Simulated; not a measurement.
# C2H4BN at 6 levels of theory: results, times and hardware

C2H4BN has 8 atoms, and is taken here as neutral and with spin multiplicity 1. A run at the CCSD(T)/def2-TZVPP level (180 basis functions) needed 27 s, on 2 threads of an Intel Xeon Platinum 8259CL (Cascade Lake). Every run below took under a minute.

Neighbour distances include: C–C 1.20 Å, B–N 1.24 Å, B–C 1.48 Å, N–H 0.99 Å. No bond of normal length joins C2H2BN and H2, which come within 2.90 Å. Single points, run with an electronic-structure code. Settings: def2-TZVPP (180 functions). Each one ran with 2 threads of an Intel Xeon Platinum 8259CL (Cascade Lake).

| Method | Energy (hartree) | Correlation energy (hartree) | HOMO–LUMO gap (eV) | Wall time | Notes |
| --- | --- | --- | --- | --- | --- |
| PBE-D4 | −157.99205 | – | – | 1.6 s |  |
| r²SCAN-D4 | −158.10311 | – | – | 2.3 s |  |
| B3LYP-D4 | −158.22415 | – | – | 2.2 s |  |
| PBE0-D4 | −157.99869 | – | 7.32 | 2.0 s |  |
| ωB97M-V | −158.13370 | – | – | 5.5 s |  |
| CCSD(T) | −157.85468 | −0.67301 | – | 27 s | 4 frozen orbitals |

At the same numerical settings on the same kind of machine, r²SCAN-D4 took about 1.5 times as long as PBE-D4, ωB97M-V about 3.6 times and CCSD(T) about 17 times.

The CCSD(T) run was launched with `dft run in.yaml --threads 2 --pin off --events-out ev --progress --plain --max-ram 4352MiB`.

Times are wall-clock times, each measured once on a host shared with other jobs, which makes it rough. The times of the program are those of a development build of December 2026. Unless noted, its times include a search for a lower state from other starts. The results hold for the settings shown, and need not be converged.
